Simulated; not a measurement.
# ZrH2O2I2 at 2 levels of theory: results, times and hardware

ZrH2O2I2 has 7 atoms, and is taken here with a charge of +1 and with spin multiplicity 2. A run at the PBE0/def2-TZVPD level (256 basis functions) took 2.0 min, on 2 threads of an Arm Neoverse V1. Every run below took under five minutes.

Neighbour distances: Zr–I 2.73 Å, Zr–O 1.89 Å, O–H 0.96 Å. Single point, run with an electronic-structure code. Settings: def2-TZVPD (256 functions); unrestricted; core potential. PBE0 took 2.0 min on 2 threads of an Arm Neoverse V1. Result: energy −793.99429 hartree.

Another geometry was used too. Neighbour distances: Zr–I 2.73 Å, Zr–O 1.89 Å, O–H 0.95 Å. Single point with forces, run with an electronic-structure code. Settings: def2-TZVPD (256 functions); unrestricted; core potential. B3LYP-D4 took 86 s on 4 threads of an Intel Xeon Platinum 8259CL (Cascade Lake). Result: energy −794.36422 hartree.

The PBE0 run was launched with `dft run input.yaml --threads 2 --pin off --max-ram 5220MiB --events-out events.jsonl --progress --plain --runs-dir runs`.

Times are wall-clock times, each measured once on a shared host, where other jobs can slow it. The times of the program are those of a development build of December 2026. Unless noted, its times include a search for a lower state from other starts. Results belong to these settings; their convergence is not shown here.
